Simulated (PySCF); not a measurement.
# C2H7N3OSi at 2 levels of theory: results, times and hardware

C2H7N3OSi (SMILES CO[Si](N)(N)C#N) has 14 atoms, and is taken here as neutral and with spin multiplicity 1. An NMR calculation at the PBE0/pcSseg-1 level (161 basis functions) finished in 18 s in PySCF, on 1 thread of an Arm Neoverse V1. Every run below took under a minute.

Neighbour distances include: Si–O 1.62 Å, Si–N 1.72 Å, Si–C 1.88 Å, C–O 1.40 Å. NMR calculations with field gradients, computed with PySCF 2.14.0 (with in-house routines). Settings: pcSseg-1 (161 functions); density fitting. Each run used 1 thread of an Arm Neoverse V1.
- PBE0: 18 s; mean C shielding 97.7 ppm, mean H shielding 29.52 ppm, HOMO–LUMO gap 7.69 eV
- mPW1PW91: 18 s; mean C shielding 96.9 ppm, mean H shielding 29.58 ppm, HOMO–LUMO gap 7.72 eV

No cost ratio is given, since the runs differ in settings.

Times are wall-clock times, each measured once on a shared host, where other jobs can slow it. The results hold for the settings shown, and need not be converged.
